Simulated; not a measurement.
C5H5F3O: results and run times by method

C5H5F3O (SMILES C=CC1OC1C(F)(F)F) has 14 atoms, and is taken here as neutral and with spin multiplicity 1. A run at the CCSD(T)/def2-SVP level (151 basis functions) needed 4.7 min, on 2 threads of an AMD EPYC (Zen 3). Every run below took under five minutes.

Neighbour distances: C–F 1.34 Å, C–O 1.41 to 1.44 Å, C–C 1.34 to 1.51 Å, C–H 1.09 to 1.10 Å. Single points, computed with an electronic-structure code. Each one ran with 2 threads of an AMD EPYC (Zen 3).

Method   Basis                       Energy (hartree)  Correlation energy (hartree)  Wall time  Notes
MP2      def2-TZVPP (349 functions)  −567.38530        −1.77268                      59 s       9 frozen orbitals
CCSD(T)  def2-SVP (151 functions)    −566.40829        −1.47729                      4.7 min    9 frozen orbitals

No ratio is drawn from the two times, since the runs differ in settings.

Another geometry was used too. Neighbour distances: C–F 1.33 to 1.35 Å, C–O 1.39 to 1.40 Å, C–C 1.32 to 1.52 Å, C–H 1.08 to 1.09 Å. Single point, run with an electronic-structure code. Settings: def2-SVP (151 functions); no search from other starts. r²SCAN-D4 took 11 s on 2 threads of an AMD EPYC (Zen 3). Result: energy −567.52995 hartree, HOMO–LUMO gap 5.82 eV.

The CCSD(T)/def2-SVP run was launched with:
    dft run input.yaml --threads 2 --pin off --max-ram 5220MiB --events-out events.jsonl --progress --plain --runs-dir runs

Times are wall-clock times, each measured once on a host shared with other jobs, which makes it rough. The times of the program are those of a development build of December 2026. Unless noted, its times include a search for a lower state from other starts. The results hold for the settings shown, and need not be converged.
